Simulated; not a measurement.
# CH7Ge2NSi: results and run times by method

CH7Ge2NSi (SMILES N#C[SiH2][GeH2][GeH3]) has 12 atoms, and is taken here as neutral and with spin multiplicity 1. A run at the CCSD(T)/def2-SVP level (145 basis functions) took 56 s, on 2 threads of an Arm Neoverse V2. Every run below took under a minute.

Neighbour distances include: Ge–Ge 2.44 Å, Ge–Si 2.40 Å, Si–C 1.86 Å, C–N 1.17 Å. Single points, run with an electronic-structure code. Each run used 2 threads of an Arm Neoverse V2.
- PBE0 (def2-SVPD, 196 functions; also forces): 12 s; energy −4539.11950 hartree, HOMO–LUMO gap 7.33 eV, dipole 3.57 D
- MP2 (def2-TZVPP, 298 functions; 25 frozen orbitals): 15 s; energy −4537.09548 hartree, correlation energy −0.98540 hartree
- CCSD(T) (def2-SVP, 145 functions; 25 frozen orbitals): 56 s; energy −4536.28551 hartree, correlation energy −0.91743 hartree

No ratio to PBE0/def2-SVPD is drawn for MP2/def2-TZVPP or CCSD(T)/def2-SVP, since the runs differ in settings.

Another geometry was used too. Neighbour distances include: Ge–Ge 2.39 Å, Ge–Si 2.35 Å, Si–C 1.87 Å, C–N 1.15 Å. Single point, computed with an electronic-structure code. Settings: def2-SVP (145 functions); no search from other starts. r²SCAN-D4 took 3.6 s on 2 threads of an Arm Neoverse V2. Result: energy −4539.77562 hartree, HOMO–LUMO gap 6.14 eV.

The CCSD(T)/def2-SVP run was launched with `dft run input.yaml --threads 2 --pin off --max-ram 5220MiB --events-out events.jsonl --progress --plain --runs-dir runs`.

Times are wall-clock times, each measured once on a shared host, where other jobs can slow it. The times of the program are those of a development build of December 2026. Unless noted, its times include a search for a lower state from other starts. Results belong to these settings; their convergence is not shown here.
